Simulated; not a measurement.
# BSiHOF2 at 2 levels of theory: results, times and hardware

BSiHOF2 (SMILES F[Si]1(F)BO1) has 6 atoms, and is taken here as neutral and with spin multiplicity 1. A run at the r²SCAN-D4/def2-SVP level (79 basis functions) needed 1.4 s, on 1 thread of an Intel Xeon 6975P-C (Granite Rapids). Every run below took under ten seconds.

Neighbour distances include: Si–F 1.60 Å, Si–O 1.85 Å, B–Si 1.88 Å, B–O 1.29 Å. Single points, computed with an electronic-structure code. Each one ran with 1 thread of an Intel Xeon 6975P-C (Granite Rapids).
- r²SCAN-D4 (def2-SVP, 79 functions; no search from other starts): 1.4 s; energy −589.48758 hartree, HOMO–LUMO gap 4.63 eV
- HF (STO-3G, 30 functions): 0.14 s; energy −580.50660 hartree

No ratio is drawn from the two times, since the runs differ in settings.

The r²SCAN-D4/def2-SVP run was launched with `dft run input.yaml --threads 1 --pin off --max-ram 2610MiB --events-out events.jsonl --progress --plain --runs-dir runs`.

Times are wall-clock times, each measured once on a host shared with other jobs, which makes it rough. The program was a development build of December 2026, and later builds may differ in speed. Unless noted, its times include a search for a lower state from other starts. Results belong to these settings; their convergence is not shown here.
